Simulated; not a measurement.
# Timings for CH4OTe: PBE, CCSD(T) and more

CH4OTe has 7 atoms, and is taken here as neutral and with spin multiplicity 1. A run at the CCSD(T)/def2-TZVPP level (168 basis functions) finished in 57 s, on 2 threads of an Arm Neoverse V2.

Neighbour distances include: Te–O 2.01 Å, C–Te 1.95 Å, Te–H 1.67 Å, O–H 0.96 Å. Single points, computed with an electronic-structure code. Settings: def2-TZVPP (168 functions); core potential. Hardware for each run: 2 threads of an Arm Neoverse V2.

| Method | Energy (hartree) | Correlation energy (hartree) | HOMO–LUMO gap (eV) | Wall time | Notes |
| --- | --- | --- | --- | --- | --- |
| PBE-D4 | −383.59100 | – | – | 1.5 s |  |
| r²SCAN-D4 | −383.76685 | – | – | 3.2 s |  |
| B3LYP-D4 | −383.82267 | – | – | 1.9 s |  |
| PBE0-D4 | −383.60333 | – | 4.95 | 2.0 s |  |
| ωB97M-V | −383.63695 | – | – | 7.0 s |  |
| CCSD(T) | −382.92503 | −0.93008 | – | 57 s | 6 frozen orbitals |

At the same numerical settings on the same kind of machine, r²SCAN-D4 took about 2.1 times as long as PBE-D4, ωB97M-V about 4.7 times and CCSD(T) about 38 times.

The CCSD(T) run was launched with `dft run in.yaml --threads 2 --pin off --events-out ev --progress --plain --max-ram 4352MiB`.

Each time is the wall time of a single run on a host shared with other jobs, which makes it rough. The program was a development build of December 2026, and later builds may differ in speed. Unless noted, its times include a search for a lower state from other starts. Results belong to these settings; their convergence is not shown here.
